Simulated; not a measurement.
The cost of calculations on SiS2

The system is a crystal of composition SiS2. A relaxation of cell and atoms at the r²SCAN+rVV10 level (3 atoms, 12×12×4 k mesh) took 65 s, on 2 threads of an Arm Neoverse V1. Every run below took under five minutes.

Starting cell: 3 atoms, space group P-6m2, edges of 3.208, 3.208 and 7.877 Å, angles of 90°, 90° and 120°, 23.40 Å³ per atom. Relaxation of cell and atoms, computed with an electronic-structure code. Settings: plane waves to 500 eV with PAW; a 12×12×4 k mesh; no spin polarisation. r²SCAN+rVV10 took 65 s on 2 threads of an Arm Neoverse V1. Result: relaxed volume 20.29 Å³/atom, gap 0.22 eV.

Starting cell: 6 atoms, space group P1, edges of 6.333, 3.253 and 7.846 Å, angles of 89.3°, 90.3° and 119.3°, 23.48 Å³ per atom. Relaxation of cell and atoms, run with an electronic-structure code. Settings: plane waves to 420 eV with PAW; a 6×6×2 k mesh; no spin polarisation. PBEsol took 3.6 min on 2 threads of an Arm Neoverse V1. Result: relaxed volume 21.85 Å³/atom, gap 1.52 eV.

The r²SCAN+rVV10 run was launched with:
    dft run input.yaml --threads 2 --pin off --max-ram 2211MiB --backend cpu --events-out ev --progress --plain --runs-dir out

Each time is the wall time of a single run on a host shared with other jobs, which makes it rough. The program was a development build of December 2026, and later builds may differ in speed. Gaps are read on the k mesh, which can miss the band edges. Results belong to these settings; their convergence is not shown here.
